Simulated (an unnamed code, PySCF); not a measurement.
# How long does CCSD(T) take for C2H8ClGeN?

C2H8ClGeN (SMILES C[CH2][GeH]([NH2])[Cl]) has 13 atoms, and is taken here as neutral and with spin multiplicity 1. A run at the CCSD(T)/def2-SVP level (132 basis functions) took 5.1 s in the unnamed code, on 4 threads of an AMD EPYC 9R45 (Zen 5).

Neighbour distances include: Ge–Cl 2.19 Å, Ge–N 1.82 Å, Ge–C 1.94 Å, C–C 1.52 Å. NMR calculations, run with PySCF 2.14.0 (with in-house routines). Settings: pcSseg-1 (156 functions); density fitting. Each one ran with 1 thread of an Arm Neoverse N1.

| Method | Mean C shielding (ppm) | Mean H shielding (ppm) | HOMO–LUMO gap (eV) |
| --- | --- | --- | --- |
| LDA | 166.3 | 29.12 | 5.88 |
| PBE | 164.9 | 29.59 | 5.98 |
| B3LYP | 164.7 | 29.83 | 7.83 |
| PBE0 | 171.4 | 29.73 | 8.40 |
| ωB97X-D | 172.1 | 29.87 | 12.06 |

Another geometry was used too. Neighbour distances include: Ge–Cl 2.21 Å, Ge–N 1.83 Å, Ge–C 1.96 Å, C–C 1.53 Å. Single points, computed with the unnamed code. Each run used 4 threads of an AMD EPYC 9R45 (Zen 5).

| Method | Basis | Energy (hartree) | Correlation energy (hartree) | Wall time | Notes |
| --- | --- | --- | --- | --- | --- |
| MP2 | def2-TZVPP (295 functions) | −2670.86804 | −1.01736 | 2.2 s | 17 frozen orbitals |
| CCSD(T) | def2-SVP (132 functions) | −2670.17146 | −0.89967 | 5.1 s | 17 frozen orbitals |

No ratio is drawn from the two times, since the runs differ in settings.

Another geometry was used too. Neighbour distances include: Ge–Cl 2.11 Å, Ge–N 1.82 Å, Ge–C 2.01 Å, C–C 1.52 Å. Single point, computed with the unnamed code. Settings: def2-SVP (132 functions); no search from other starts. r²SCAN-D4 took 0.56 s on 4 threads of an AMD EPYC 9R45 (Zen 5). Result: energy −2672.42068 hartree.

The CCSD(T)/def2-SVP run was launched with `dft run input.yaml --threads 4 --pin off --max-ram 7830MiB --events-out events.jsonl --progress --plain --runs-dir runs`.

Each time is the wall time of a single run on a shared host, where other jobs can slow it. The times of the unnamed code are those of a development build of December 2026. Unless noted, its times include a search for a lower state from other starts. The results hold for the settings shown, and need not be converged.
